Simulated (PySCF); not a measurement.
# Timings for C8H13NSi: WP04, PBE0 and more

C8H13NSi (SMILES C[Si](C)(C)c1ccncc1) has 23 atoms, and is taken here as neutral and with spin multiplicity 1. An NMR calculation at the PBE0/pcSseg-1 level (242 basis functions) needed 2.1 min in PySCF, on 1 thread of an Intel Xeon at 2.5 GHz. Every run below took under five minutes.

Neighbour distances: Si–C 1.88 to 1.89 Å, C–N 1.33 Å, C–C 1.39 to 1.40 Å, C–H 1.09 to 1.10 Å. NMR calculations, run with PySCF 2.14.0 (with in-house routines). Settings: pcSseg-1 (242 functions); density fitting; continuum solvent, chloroform. Each run used 1 thread of an Intel Xeon at 2.5 GHz.
- PBE0: 2.1 min; mean C shielding 93.3 ppm, mean H shielding 28.53 ppm, HOMO–LUMO gap 6.37 eV
- WP04: 98 s; mean C shielding 81.3 ppm, mean H shielding 28.93 ppm, HOMO–LUMO gap 5.46 eV
- ωB97X-D: 2.2 min; mean C shielding 92.7 ppm, mean H shielding 28.64 ppm, HOMO–LUMO gap 10.02 eV

No ratio to PBE0 is drawn for WP04 or ωB97X-D, because of possibly different loads on the hosts.

Times are wall-clock times, each measured once on a host shared with other jobs, which makes it rough. Results belong to these settings; their convergence is not shown here.
